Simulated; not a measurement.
# Timings for GaGeSiHO: HF and r²SCAN

GaGeSiHO has 5 atoms, and is taken here as neutral and with spin multiplicity 1. A run at the r²SCAN-D4/def2-SVP level (101 basis functions) needed 2.0 s, on 1 thread of an Intel Xeon 6975P-C (Granite Rapids).

Neighbour distances: Ge–Si 2.40 Å, Ga–Si 2.85 Å, Ge–O 1.83 Å, Si–O 1.71 Å. No bond of normal length joins GaGeSiO and H, which come within 1.98 Å. Single points, computed with an electronic-structure code. Hardware for each run: 1 thread of an Intel Xeon 6975P-C (Granite Rapids).
- r²SCAN-D4 (def2-SVP, 101 functions; no search from other starts): 2.0 s; energy −4366.35816 hartree, HOMO–LUMO gap 0.09 eV
- HF (STO-3G, 51 functions): 2.0 s; energy −4312.43929 hartree

No cost ratio is given, since the runs differ in settings.

The r²SCAN-D4/def2-SVP run was launched with `dft run input.yaml --threads 1 --pin off --max-ram 2610MiB --events-out events.jsonl --progress --plain --runs-dir runs`.

Each time is the wall time of a single run on a shared host, where other jobs can slow it. The times of the program are those of a development build of December 2026. Unless noted, its times include a search for a lower state from other starts. Results belong to these settings; their convergence is not shown here.
